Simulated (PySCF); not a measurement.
# The cost of calculations on C5H6F2

C5H6F2 (SMILES FCC(F)C1C=C1) has 13 atoms, and is taken here as neutral and with spin multiplicity 1. An NMR calculation at the B97-2/pcSseg-1 level (149 basis functions) finished in 9.7 s in PySCF, on 1 thread of an Intel Xeon 6975P-C (Granite Rapids). Every run below took under a minute.

Neighbour distances: C–F 1.37 to 1.38 Å, C–C 1.30 to 1.52 Å, C–H 1.09 to 1.11 Å. NMR calculations, computed with PySCF 2.14.0 (with in-house routines). Settings: pcSseg-1 (149 functions); density fitting. Hardware for each run: 1 thread of an Intel Xeon 6975P-C (Granite Rapids).

| Method | Mean C shielding (ppm) | Mean H shielding (ppm) | HOMO–LUMO gap (eV) | Wall time |
| --- | --- | --- | --- | --- |
| OPBE | 98.8 | 26.45 | 5.15 | 15 s |
| PBE | 89.3 | 26.38 | 5.04 | 14 s |
| B97-2 | 95.9 | 26.58 | 7.04 | 9.7 s |
| BHandHLYP | 95.1 | 26.60 | 9.56 | 11 s |
| LC-ωPBE | 97.5 | 26.45 | 12.51 | 16 s |

On like hardware and at like settings, LC-ωPBE took about 1.2 times as long as PBE.

Each time is the wall time of a single run on a host shared with other jobs, which makes it rough. The results hold for the settings shown, and need not be converged.
